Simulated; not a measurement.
# Timings for TaH2OClF4: revPBE and PBE0

TaH2OClF4 has 9 atoms, and is taken here as neutral and with spin multiplicity 1. A geometry optimisation at the PBE0/def2-SVP level (130 basis functions) needed 2.0 min, on 4 threads of an Arm Neoverse V2. Every run below took under five minutes.

Neighbour distances at the start: Ta–F 1.85 to 1.89 Å, Ta–O 1.97 Å, Cl–H 1.33 Å, O–H 0.97 Å. No bond of normal length joins TaHOF4 and HCl, which come within 2.21 Å. Geometry optimisation, run with an electronic-structure code. Settings: def2-SVP (130 functions); core potential. PBE0 took 2.0 min on 4 threads of an Arm Neoverse V2. Result: energy −992.21786 hartree, dipole 4.08 D.

Neighbour distances at the start: Ta–F 1.89 to 1.93 Å, Ta–O 1.87 Å, Cl–H 1.34 Å, O–H 0.97 Å. No bond of normal length joins TaHOF4 and HCl, which come within 2.12 Å. Geometry optimisation, run with an electronic-structure code. Settings: def2-SVP (130 functions); core potential. revPBE took 37 s on 4 threads of an Intel Xeon Platinum 8259CL (Cascade Lake). Result: energy −992.66627 hartree, dipole 1.96 D.

The PBE0 run was launched with `dft run input.yaml --threads 4 --pin off --max-ram 5120MiB --backend cpu --events-out ev --progress --plain --runs-dir out`.

Each time is the wall time of a single run on a shared host, where other jobs can slow it. The program was a development build of December 2026, and later builds may differ in speed. Unless noted, its times include a search for a lower state from other starts. The results hold for the settings shown, and need not be converged.
